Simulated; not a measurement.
# C8H24Si3 at 2 levels of theory: results, times and hardware

C8H24Si3 has 35 atoms, and is taken here with a charge of +1 and with spin multiplicity 2. A run at the PBE0-D4/def2-SVP level (286 basis functions) finished in 41 s, on 4 threads of an Arm Neoverse V2. Every run below took under a minute.

Neighbour distances: Si–C 1.89 to 1.90 Å, C–C 1.54 Å, Si–H 1.51 Å, C–H 1.11 Å. Single points, computed with an electronic-structure code. Settings: no search from other starts. Each run used 4 threads of an Arm Neoverse V2.

| Method | Basis | Energy (hartree) | Wall time | Notes |
| --- | --- | --- | --- | --- |
| PBE-D3(BJ) | aug-cc-pVDZ (481 functions) | −1186.67049 | 49 s | restricted open-shell; also forces |
| PBE0-D4 | def2-SVP (286 functions) | −1186.29387 | 41 s | unrestricted |

No ratio is drawn from the two times, since the runs differ in settings.

The PBE0-D4/def2-SVP run was launched with `dft run in.yaml --threads 4 --pin off --events-out ev --progress --plain --max-ram 6963MiB`.

Times are wall-clock times, each measured once on a shared host, where other jobs can slow it. The times of the program are those of a development build of December 2026. Results belong to these settings; their convergence is not shown here.
